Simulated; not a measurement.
# How long does r²SCAN take for C6H6NPSi?

C6H6NPSi (SMILES N#Cc1cpccc1[SiH3]) has 15 atoms, and is taken here as neutral and with spin multiplicity 1. A run at the r²SCAN-D4/def2-SVP level (164 basis functions) finished in 6.9 s, on 2 threads of an Intel Xeon Platinum 8259CL (Cascade Lake). Every run below took under ten seconds.

Neighbour distances include: C–P 1.73 to 1.74 Å, Si–C 1.89 Å, C–N 1.15 Å, C–C 1.38 to 1.42 Å. Single points, run with an electronic-structure code. Hardware for each run: 2 threads of an Intel Xeon Platinum 8259CL (Cascade Lake).

| Method | Basis | Energy (hartree) | HOMO–LUMO gap (eV) | Wall time | Notes |
| --- | --- | --- | --- | --- | --- |
| r²SCAN-D4 | def2-SVP (164 functions) | −917.18298 | 4.00 | 6.9 s | no search from other starts |
| HF | STO-3G (59 functions) | −904.14109 | – | 1.0 s |  |

No cost ratio is given, since the runs differ in settings.

The r²SCAN-D4/def2-SVP run was launched with `dft run input.yaml --threads 2 --pin off --max-ram 5220MiB --events-out events.jsonl --progress --plain --runs-dir runs`.

Each time is the wall time of a single run on a host shared with other jobs, which makes it rough. The program was a development build of December 2026, and later builds may differ in speed. Unless noted, its times include a search for a lower state from other starts. Results belong to these settings; their convergence is not shown here.
